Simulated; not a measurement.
# What BLYP and CCSD(T) cost for TaN2H4OF

TaN2H4OF (SMILES [NH]=[Ta]([NH2])([OH])[F]) has 9 atoms, and is taken here as neutral and with spin multiplicity 1. A run at the CCSD(T)/def2-TZVPP level (236 basis functions) took 6.9 min, on 4 threads of an Arm Neoverse N1. Every run below took under ten minutes.

Neighbour distances include: Ta–F 1.90 Å, Ta–O 1.91 Å, Ta–N 1.77 to 1.98 Å, O–H 0.96 Å. Single points, computed with an electronic-structure code. Settings: core potential. Each one ran with 4 threads of an Arm Neoverse N1.

| Method | Basis | Energy (hartree) | Correlation energy (hartree) | HOMO–LUMO gap (eV) | Dipole (D) | Wall time | Notes |
| --- | --- | --- | --- | --- | --- | --- | --- |
| BLYP-D4 | def2-TZVPP (236 functions) | −344.30424 | – | 5.23 | – | 3.5 s |  |
| revPBE-D4 | def2-TZVPP (236 functions) | −344.33721 | – | 5.31 | – | 3.4 s |  |
| B97M-V | def2-TZVPP (236 functions) | −344.27109 | – | 5.80 | – | 14 s |  |
| r²SCAN-D4 | def2-TZVPP (236 functions) | −344.24618 | – | 5.77 | 2.33 | 8.0 s | also forces |
| CAM-B3LYP-D4 | def2-TZVPP (236 functions) | −344.21318 | – | 9.74 | – | 5.0 s |  |
| HSE06-D4 | def2-TZVPP (236 functions) | −344.01979 | – | 6.77 | – | 4.8 s |  |
| PBE0-D4 | def2-TZVPP (236 functions) | −344.03389 | – | 7.55 | – | 4.3 s |  |
| B2PLYP | def2-TZVPP (236 functions) | −344.05728 | – | – | – | 9.0 s | 4 frozen orbitals |
| MP2 | def2-QZVPP (429 functions) | −343.72618 | −1.45715 | – | – | 25 s | 4 frozen orbitals |
| RPA@PBE | def2-TZVPP (236 functions) | −344.14683 | −1.97388 | – | – | 11 s | 4 frozen orbitals |
| CCSD(T) | def2-TZVPP (236 functions) | −343.62932 | −1.37458 | – | – | 6.9 min | 4 frozen orbitals |

On like hardware and at like settings, B2PLYP/def2-TZVPP took about 2.6 times as long as BLYP-D4/def2-TZVPP, RPA@PBE/def2-TZVPP about 3.0 times and CCSD(T)/def2-TZVPP about 120 times. No ratio to BLYP-D4/def2-TZVPP is drawn for r²SCAN-D4/def2-TZVPP or MP2/def2-QZVPP, since the runs differ in settings.

The CCSD(T)/def2-TZVPP run was launched with `dft run in.yaml --threads 4 --pin off --events-out ev --progress --plain --max-ram 10444MiB`.

Each time is the wall time of a single run on a host shared with other jobs, which makes it rough. The program was a development build of December 2026, and later builds may differ in speed. Unless noted, its times include a search for a lower state from other starts. Results belong to these settings; their convergence is not shown here.
